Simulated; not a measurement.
# What LDA and CCSD(T) cost for Ga2H4

Ga2H4 (SMILES [GaH2][GaH2]) has 6 atoms, and is taken here as neutral and with spin multiplicity 1. A run at the CCSD(T)/def2-TZVPP level (152 basis functions) needed 28 s, on 2 threads of an Arm Neoverse V2.

Neighbour distances: Ga–Ga 2.46 Å, Ga–H 1.58 Å. Single points, computed with an electronic-structure code. Each run used 2 threads of an Arm Neoverse V2.

| Method | Basis | Energy (hartree) | Correlation energy (hartree) | HOMO–LUMO gap (eV) | Wall time | Notes |
| --- | --- | --- | --- | --- | --- | --- |
| LDA | def2-TZVPP (152 functions) | −3845.97180 | – | 3.14 | 0.85 s |  |
| BLYP-D4 | def2-TZVPP (152 functions) | −3852.21392 | – | 3.20 | 1.4 s |  |
| B97M-V | def2-TZVPP (152 functions) | −3851.34329 | – | 3.60 | 7.0 s |  |
| r²SCAN-D4 | def2-TZVPP (152 functions) | −3852.05030 | – | 3.75 | 3.8 s | also forces |
| CAM-B3LYP-D4 | def2-TZVPP (152 functions) | −3852.31255 | – | 7.19 | 2.4 s |  |
| HSE06-D4 | def2-TZVPP (152 functions) | −3851.56375 | – | 4.30 | 2.3 s |  |
| PBE0-D4 | def2-TZVPP (152 functions) | −3851.56583 | – | 5.06 | 2.0 s |  |
| B2PLYP | def2-TZVPP (152 functions) | −3851.33692 | – | – | 3.6 s | 18 frozen orbitals |
| MP2 | def2-QZVPP (298 functions) | −3849.83492 | −0.96052 | – | 12 s | 18 frozen orbitals |
| RPA@PBE | def2-TZVPP (152 functions) | −3849.50175 | −0.76956 | – | 3.3 s | 18 frozen orbitals |
| CCSD(T) | def2-TZVPP (152 functions) | −3849.29200 | −0.49908 | – | 28 s | 18 frozen orbitals |

With matching settings and hardware, B2PLYP/def2-TZVPP took about 2.5 times as long as BLYP-D4/def2-TZVPP, RPA@PBE/def2-TZVPP about 2.4 times and CCSD(T)/def2-TZVPP about 20 times. No ratio to BLYP-D4/def2-TZVPP is drawn for r²SCAN-D4/def2-TZVPP or MP2/def2-QZVPP, since the runs differ in settings.

The CCSD(T)/def2-TZVPP run was launched with `dft run in.yaml --threads 2 --pin off --events-out ev --progress --plain --max-ram 4352MiB`.

Times are wall-clock times, each measured once on a host shared with other jobs, which makes it rough. The program was a development build of December 2026, and later builds may differ in speed. Unless noted, its times include a search for a lower state from other starts. The results hold for the settings shown, and need not be converged.
